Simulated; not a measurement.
# SnBi2O5: results and run times by method

The system is a crystal of composition SnBi2O5. A run at the r²SCAN level (8 atoms, 8×8×8 k mesh) needed 82 s, on 1 thread of an Arm Neoverse V2. Every run below took under ten minutes.

Cell: 8 atoms, space group I4mm, edges of 6.442 Å, angles of 128.7°, 128.7° and 75.6°, 19.83 Å³ per atom. Single points with forces and stress, run with an electronic-structure code. Settings: an 8×8×8 k mesh; no spin polarisation. Hardware for each run: 1 thread of an Arm Neoverse V2.

| Method | Basis | Gap (eV) | Pressure (GPa) | Largest force (eV/Å) | Wall time | Notes |
| --- | --- | --- | --- | --- | --- | --- |
| PBE | PAW, 420 eV | 1.62 | 0.0 | 0.003 | 6.4 min | also bands on a path, DOS, Bader charges, populations and fields on a grid |
| r²SCAN | PAW, 500 eV | 1.92 | −3.8 | 0.413 | 82 s |  |

No cost ratio is given, since the runs differ in settings.

The r²SCAN run was launched with `dft run input.yaml --threads 1 --pin off --max-ram 2560MiB --backend cpu --events-out ev --progress --plain --runs-dir out`.

Times are wall-clock times, each measured once on a host shared with other jobs, which makes it rough. The program was a development build of December 2026, and later builds may differ in speed. Gaps are read on the k mesh, which can miss the band edges. The results hold for the settings shown, and need not be converged.
